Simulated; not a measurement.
# C2HF2Li: results and run times by method

C2HF2Li has 6 atoms, and is taken here as neutral and with spin multiplicity 1. A run at the r²SCAN-D4/def2-SVP level (70 basis functions) took 4.5 s, on 1 thread of an AMD EPYC (Zen 3). Every run below took under ten seconds.

Neighbour distances include: C–F 1.28 Å, C–C 1.19 Å, Li–F 1.53 Å, Li–C 2.39 Å. Single points, run with an electronic-structure code. Each run used 1 thread of an AMD EPYC (Zen 3).

| Method | Basis | Energy (hartree) | Wall time | Notes |
| --- | --- | --- | --- | --- |
| r²SCAN-D4 | def2-SVP (70 functions) | −283.60558 | 4.5 s | no search from other starts |
| HF | STO-3G (26 functions) | −278.70091 | 1.0 s |  |

No ratio is drawn from the two times, since the runs differ in settings.

The r²SCAN-D4/def2-SVP run was launched with `dft run input.yaml --threads 1 --pin off --max-ram 2610MiB --events-out events.jsonl --progress --plain --runs-dir runs`.

Each time is the wall time of a single run on a shared host, where other jobs can slow it. The program was a development build of December 2026, and later builds may differ in speed. Unless noted, its times include a search for a lower state from other starts. The results hold for the settings shown, and need not be converged.
